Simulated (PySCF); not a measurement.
# The cost of calculations on C6H5BF2O

C6H5BF2O (SMILES Oc1ccccc1B(F)F) has 15 atoms, and is taken here as neutral and with spin multiplicity 1. An NMR calculation at the PBE0/pcSseg-1 level (195 basis functions) finished in 28 s in PySCF, on 1 thread of an Arm Neoverse V1.

Neighbour distances include: C–O 1.35 Å, B–F 1.32 to 1.33 Å, C–C 1.38 to 1.41 Å, B–C 1.54 Å. NMR calculations, run with PySCF 2.14.0 (with in-house routines). Settings: density fitting. Each one ran with 1 thread of an Arm Neoverse V1.

| Method | Basis | Mean C shielding (ppm) | Mean H shielding (ppm) | HOMO–LUMO gap (eV) | Wall time | Notes |
| --- | --- | --- | --- | --- | --- | --- |
| revPBE | 3-21G (100 functions) | 92.9 | 26.49 | 3.62 | 11 s |  |
| CAM-B3LYP | 6-31++G** (210 functions) | 68.2 | 24.43 | 7.63 | 40 s |  |
| PBE0 | pcSseg-1 (195 functions) | 50.6 | 24.31 | 5.42 | 28 s | also field gradients |

No ratio to revPBE/3-21G is drawn for CAM-B3LYP/6-31++G** or PBE0/pcSseg-1, since the runs differ in settings.

Times are wall-clock times, each measured once on a shared host, where other jobs can slow it. The results hold for the settings shown, and need not be converged.
